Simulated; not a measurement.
Timings for TiTa7: PBE and r²SCAN

The system is a crystal of composition TiTa7. A run at the r²SCAN level (16 atoms, 10×10×2 k mesh) took 3.1 min, on 1 thread of an AMD EPYC 7R43 (Zen 3). Every run below took under five minutes.

Cell: 16 atoms, space group P4/nmm, edges of 3.319, 3.319 and 26.411 Å, angles of 90°, 18.18 Å³ per atom. Single points with forces and stress, run with an electronic-structure code. Settings: no spin polarisation. Hardware for each run: 1 thread of an AMD EPYC 7R43 (Zen 3).

Method  Basis        k mesh   Gap (eV)  Pressure (GPa)  Largest force (eV/Å)  Wall time
PBE     PAW, 420 eV  6×6×1    none      −0.1            0.060                 17 s
r²SCAN  PAW, 500 eV  10×10×2  none      −2.4            0.115                 3.1 min

No ratio is drawn from the two times, since the runs differ in settings.

The r²SCAN run was launched with:
    dft run input.yaml --threads 1 --pin off --max-ram 2560MiB --backend cpu --events-out ev --progress --plain --runs-dir out

Each time is the wall time of a single run on a host shared with other jobs, which makes it rough. The program was a development build of December 2026, and later builds may differ in speed. The results hold for the settings shown, and need not be converged.
